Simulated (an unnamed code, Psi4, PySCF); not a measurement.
# As2 at 19 levels of theory: results, times and hardware

As2 has 2 atoms, and is taken here with a charge of −1 and with spin multiplicity 2. A run at the CCSDT(Q)/aug-cc-pVDZ level (72 basis functions) needed 2.2 min in the unnamed code, on 1 thread of an Arm Neoverse V1.

Neighbour distances: As–As 2.18 Å. Single points, run with the unnamed code.

| Method | Basis | Energy (hartree) | Correlation energy (hartree) | Wall time | Hardware | Notes |
| --- | --- | --- | --- | --- | --- | --- |
| BLYP | aug-cc-pVDZ (72 functions) | −4471.84596 | – | 10 s | 1 thread, Arm Neoverse V1 | unrestricted |
| PBE | aug-cc-pVDZ (72 functions) | −4471.07500 | – | 7.0 s | 1 thread, Arm Neoverse V1 | unrestricted |
| r²SCAN | aug-cc-pVDZ (72 functions) | −4471.72026 | – | 12 s | 1 thread, Arm Neoverse V1 | unrestricted; also forces |
| HF | aug-cc-pVDZ (72 functions) | −4468.38016 | – | 13 s | 1 thread, Arm Neoverse V1 | unrestricted |
| B3LYP | aug-cc-pVDZ (72 functions) | −4471.82642 | – | 7.0 s | 1 thread, Arm Neoverse V1 | unrestricted |
| r²SCAN0 | aug-cc-pVDZ (72 functions) | −4471.69292 | – | 17 s | 1 thread, Arm Neoverse V1 | unrestricted |
| ωB97M-V | aug-cc-pVDZ (72 functions) | −4471.49196 | – | 23 s | 1 thread, Arm Neoverse V1 | unrestricted; also forces |
| B2PLYP | aug-cc-pVDZ (72 functions) | −4470.90740 | – | 13 s | 1 thread, Arm Neoverse V1 | 28 frozen orbitals; unrestricted |
| RPA@PBE | aug-cc-pVDZ (72 functions) | −4468.70012 | −0.35739 | 12 s | 1 thread, Arm Neoverse V1 | 28 frozen orbitals; unrestricted |
| CCSD | aug-cc-pVDZ (72 functions) | −4468.60328 | −0.22312 | 67 s | 1 thread, Arm Neoverse V1 | 28 frozen orbitals; unrestricted |
| CCSD(T) | aug-cc-pVDZ (72 functions) | −4468.61811 | −0.25008 | 42 s | 1 thread, Arm Neoverse V1 | 28 frozen orbitals; restricted open-shell; also forces |
| CCSD(T) | aug-cc-pVTZ (118 functions) | −4468.81189 | −0.30309 | 17 s | 1 × NVIDIA H100 + 2 threads, AMD EPYC 7R13 (Zen 3) | 28 frozen orbitals; restricted open-shell; also forces |
| CCSDT(Q) | aug-cc-pVDZ (72 functions) | −4468.62039 | −0.24022 | 2.2 min | 1 thread, Arm Neoverse V1 | 28 frozen orbitals; unrestricted |

No ratio to PBE/aug-cc-pVDZ is drawn for the higher levels, because of different hardware or settings or searches for a lower state. The highest filled level lies above zero in at least one run, where the extra charge is then held only by the finite basis. ⟨S²⟩ of the unrestricted determinant reaches 1.27, against 0.75 for a pure spin state. The T1 diagnostic reaches 0.096, so coupled cluster is less dependable here than usual.

Another geometry was used too. Neighbour distances: As–As 2.09 Å. Single points, run with Psi4 1.11. Settings: def2-TZVPPD (108 functions); unrestricted.

| Method | Energy (hartree) | Correlation energy (hartree) | Hardware | Notes |
| --- | --- | --- | --- | --- |
| revPBE | −4471.43105 | – | 1 thread, AMD EPYC 7R43 (Zen 3) | also forces |
| r²SCAN | −4471.76935 | – | 1 thread, AMD EPYC 7R43 (Zen 3) | also forces |
| HF | −4468.42107 | – | 1 thread, Intel Xeon Platinum 8259CL (Cascade Lake) |  |
| M06-2X | −4471.80711 | – | 1 thread, AMD EPYC 7R43 (Zen 3) | also forces |
| DSD-PBEP86 | −4470.14444 | – | 1 thread, AMD EPYC 7R43 (Zen 3) | 18 frozen orbitals; density fitting for correlation |
| MP2 | −4468.93327 | −0.51220 | 1 thread, Intel Xeon Platinum 8259CL (Cascade Lake) | 18 frozen orbitals |
| MP3 | −4468.92293 | −0.50187 | 1 thread, AMD EPYC 7R43 (Zen 3) | 18 frozen orbitals |
| CCSD | −4468.93086 | −0.50980 | 1 thread, AMD EPYC 7R43 (Zen 3) | 18 frozen orbitals |

The highest filled level lies above zero in at least one run, where the extra charge is then held only by the finite basis. MP2 gives 100 % of the correlation energy of CCSD.

The geometry is the same as just above. Single points, run with the unnamed code. Settings: unrestricted.

| Method | Basis | Energy (hartree) | Wall time | Hardware | Notes |
| --- | --- | --- | --- | --- | --- |
| PBE | def2-TZVPPD (108 functions) | −4471.11790 | 12 s | 1 thread, Arm Neoverse V2 |  |
| full CI | STO-3G (36 functions) | −4418.47120 | 1.8 s | 1 thread, Arm Neoverse V1 | 18 frozen orbitals |

No cost ratio is given, since the runs differ in hardware and settings. The highest filled level lies above zero in at least one run, where the extra charge is then held only by the finite basis. ⟨S²⟩ of the unrestricted determinant reaches 1.27, against 0.75 for a pure spin state.

The geometry is the same as just above. Single points, run with PySCF 2.14.0. Settings: def2-TZVPPD (108 functions); unrestricted. Each one ran with 1 thread of an Arm Neoverse V2.

| Method | Energy (hartree) | Notes |
| --- | --- | --- |
| PBE | −4471.11790 |  |
| r²SCAN | −4471.76947 |  |
| PBE0 | −4471.24223 |  |
| B2PLYP | −4471.04506 | 18 frozen orbitals |

The highest filled level lies above zero in at least one run, where the extra charge is then held only by the finite basis.

The CCSDT(Q)/aug-cc-pVDZ run was launched with `dft run in.yaml --threads 1 --pin off --events-out ev --progress --plain --max-ram 2393MiB`.

Times are wall-clock times, each measured once on a shared host, where other jobs can slow it. Other jobs may have used the GPU too. The unnamed code was a development build of December 2026, and later builds may differ in speed. Unless noted, its times include a search for a lower state from other starts. Results belong to these settings; their convergence is not shown here.
